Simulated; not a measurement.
# CHIO at 2 levels of theory: results, times and hardware

CHIO (SMILES O=CI) has 4 atoms, and is taken here as neutral and with spin multiplicity 3, which need not be its ground state. A run at the PBE0/def2-TZVPD level (145 basis functions) needed 11 s, on 1 thread of an Arm Neoverse V2. Every run below took under a minute.

Neighbour distances: C–I 2.17 Å, C–O 1.18 Å, C–H 1.11 Å. Single point, run with an electronic-structure code. Settings: def2-TZVPD (145 functions); unrestricted; core potential. PBE0 took 11 s on 1 thread of an Arm Neoverse V2. Result: energy −411.42066 hartree.

Another geometry was used too. Neighbour distances: C–I 2.14 Å, C–O 1.17 Å, C–H 1.09 Å. Single point, computed with an electronic-structure code. Settings: def2-SVP (59 functions); unrestricted; no search from other starts; core potential. r²SCAN-D4 took 2.2 s on 1 thread of an Arm Neoverse V2. Result: energy −411.44223 hartree.

The PBE0/def2-TZVPD run was launched with `dft run input.yaml --threads 1 --pin off --max-ram 2610MiB --events-out events.jsonl --progress --plain --runs-dir runs`.

Times are wall-clock times, each measured once on a shared host, where other jobs can slow it. The program was a development build of December 2026, and later builds may differ in speed. Unless noted, its times include a search for a lower state from other starts. The results hold for the settings shown, and need not be converged.
